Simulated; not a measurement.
# C6H4HfO at 11 levels of theory: results, times and hardware

C6H4HfO (SMILES C#[C][Hf]([OH])([C]#C)[C]#C) has 12 atoms, and is taken here as neutral and with spin multiplicity 1. A run at the CCSD(T)/def2-SVP level (150 basis functions) needed 50 s, on 4 threads of an Arm Neoverse V2.

Neighbour distances include: Hf–O 1.89 Å, Hf–C 2.18 Å, C–C 1.22 Å, O–H 0.95 Å. Single points, computed with an electronic-structure code. Settings: core potential. Hardware for each run: 4 threads of an Arm Neoverse V2.

| Method | Basis | Energy (hartree) | Correlation energy (hartree) | HOMO–LUMO gap (eV) | Dipole (D) | Wall time | Notes |
| --- | --- | --- | --- | --- | --- | --- | --- |
| LDA | def2-TZVPP (329 functions) | −351.50875 | – | 4.08 | – | 2.5 s |  |
| revPBE-D4 | def2-TZVPP (329 functions) | −354.30704 | – | 4.17 | – | 3.8 s |  |
| B97M-V | def2-TZVPP (329 functions) | −354.31604 | – | 4.52 | – | 18 s |  |
| r²SCAN-D4 | def2-TZVPP (329 functions) | −354.16433 | – | 4.54 | 1.14 | 9.5 s | also forces |
| HSE06-D4 | def2-TZVPP (329 functions) | −353.91521 | – | 5.33 | – | 6.0 s |  |
| PBE0-D4 | def2-TZVPP (329 functions) | −353.93307 | – | 6.10 | – | 6.0 s |  |
| r²SCAN0-D4 | def2-TZVPP (329 functions) | −354.07203 | – | 6.36 | – | 11 s |  |
| B2PLYP | def2-TZVPP (329 functions) | −353.97971 | – | – | – | 13 s | 7 frozen orbitals |
| MP2 | def2-TZVPP (329 functions) | −353.38484 | −1.44428 | – | – | 8.5 s | 7 frozen orbitals |
| RPA@PBE | def2-TZVPP (329 functions) | −354.08316 | −2.23437 | – | – | 15 s | 7 frozen orbitals |
| CCSD(T) | def2-SVP (150 functions) | −352.78558 | −1.22618 | – | – | 50 s | 7 frozen orbitals |

At the same numerical settings on the same kind of machine, B2PLYP/def2-TZVPP took about 5.3 times as long as LDA/def2-TZVPP, MP2/def2-TZVPP about 3.5 times and RPA@PBE/def2-TZVPP about 6.1 times. No ratio to LDA/def2-TZVPP is drawn for r²SCAN-D4/def2-TZVPP or CCSD(T)/def2-SVP, since the runs differ in settings.

The CCSD(T)/def2-SVP run was launched with `dft run in.yaml --threads 4 --pin off --events-out ev --progress --plain --max-ram 11315MiB`.

Times are wall-clock times, each measured once on a shared host, where other jobs can slow it. The times of the program are those of a development build of December 2026. Unless noted, its times include a search for a lower state from other starts. The results hold for the settings shown, and need not be converged.
